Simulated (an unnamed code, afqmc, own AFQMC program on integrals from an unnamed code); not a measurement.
How long does full CI take for MgBe?

MgBe has 2 atoms, and is taken here as neutral and with spin multiplicity 3, which need not be its ground state. A run at the full CI/aug-cc-pVDZ level (50 basis functions) needed 5.5 s in the unnamed code, on 1 thread of an Arm Neoverse V1.

Neighbour distances: Mg–Be 2.71 Å. Single points, computed with the unnamed code. Hardware for each run: 1 thread of an Arm Neoverse V1.

Method    Basis                       Energy (hartree)  Correlation energy (hartree)  Wall time  Notes
LDA       aug-cc-pVDZ (50 functions)  −213.52377        –                             4.4 s      unrestricted
PBE       aug-cc-pVDZ (50 functions)  −214.53501        –                             8.5 s      unrestricted
r²SCAN    aug-cc-pVDZ (50 functions)  −214.65438        –                             20 s       unrestricted
HF        aug-cc-pVDZ (50 functions)  −214.15412        –                             1.3 s      unrestricted
B3LYP     aug-cc-pVDZ (50 functions)  −214.71716        –                             7.0 s      unrestricted
PBE0      aug-cc-pVDZ (50 functions)  −214.56136        –                             7.5 s      unrestricted
ωB97M-V   aug-cc-pVDZ (50 functions)  −214.65752        –                             30 s       unrestricted
B2PLYP    aug-cc-pVDZ (50 functions)  −214.55582        –                             7.0 s      6 frozen orbitals; unrestricted
RPA@PBE   aug-cc-pVDZ (50 functions)  −214.25806        −0.12060                      14 s       6 frozen orbitals; unrestricted
CCSD(T)   aug-cc-pVDZ (50 functions)  −214.20419        −0.05007                      4.6 s      6 frozen orbitals; unrestricted
CCSD(T)   def2-QZVPPD (99 functions)  −214.21557        −0.05385                      27 s       6 frozen orbitals; unrestricted
CCSDT(Q)  aug-cc-pVDZ (50 functions)  −214.20500        −0.05087                      14 s       6 frozen orbitals; unrestricted
CCSDTQ    6-31G (22 functions)        −214.17038        −0.03687                      3.7 s      6 frozen orbitals; restricted open-shell
full CI   aug-cc-pVDZ (50 functions)  −214.20500        –                             5.5 s      6 frozen orbitals; restricted open-shell

No ratio to PBE/aug-cc-pVDZ is drawn for the higher levels, because of different settings or searches for a lower state. CCSDT(Q)/aug-cc-pVDZ lies 0.81 millihartree below CCSD(T)/aug-cc-pVDZ.

The geometry is the same as above. Single point, run with afqmc (an in-house AFQMC program). Settings: aug-cc-pVDZ (50 functions); unrestricted; 4 correlated electrons; integrals made beforehand. AFQMC/HF (phaseless, with the HF trial state; statistical error 1.09 millihartree) result: energy −214.20371 hartree.

The full CI/aug-cc-pVDZ run was launched with:
    dft run in.yaml --threads 1 --pin off --events-out ev --progress --plain --max-ram 2393MiB

Times are wall-clock times, each measured once on a host shared with other jobs, which makes it rough. The times of the unnamed code are those of a development build of December 2026. Unless noted, its times include a search for a lower state from other starts. Results belong to these settings; their convergence is not shown here.
